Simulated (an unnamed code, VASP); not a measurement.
# How long does HSE06 take for Ga3As3?

The system is an interface cell of composition Ga3As3. A run at the HSE06 level (6 atoms, 4×4×2 k mesh) took 25 s in the unnamed code, on 7 threads of an Arm Neoverse V2.

Cell: 6 atoms, edges of 4.304, 4.304 and 9.484 Å, angles of 90°, 90° and 120°. Single points with forces, populations and analysis of states, computed with the unnamed code. Settings: a 4×4×2 k mesh; no spin polarisation. Each run used 7 threads of an Arm Neoverse V2.
- r²SCAN (plane waves to 500 eV with PAW): 2.4 s; gap 0.29 eV, largest force 0.024 eV/Å
- HSE06 (plane waves to 420 eV with PAW): 25 s; gap 0.54 eV, largest force 0.011 eV/Å

No ratio is drawn from the two times, since the runs differ in settings.

Another structure of this composition: 6 atoms, edges of 4.002, 4.002 and 9.789 Å, angles of 90°, 90° and 120°. Single points with forces and stress, computed with VASP 6.6.1. Settings: no spin polarisation.
- PBEsol (plane waves to 400 eV with PAW (As, Ga_d); 6×6×3 mesh): gap 0.43 eV, largest force 0.004 eV/Å
- r²SCAN (plane waves to 440 eV with PAW (As, Ga_d); 4×4×2 mesh): gap 0.97 eV, largest force 0.016 eV/Å

Each step of the r²SCAN (VASP) run was launched with `mpirun -np 1 vasp_std > vasp.out`.

Times are wall-clock times, each measured once on a shared host, where other jobs can slow it. The times of the unnamed code are those of a development build of December 2026. Gaps lie between the cell's highest filled and lowest empty level on the k mesh. The results hold for the settings shown, and need not be converged.
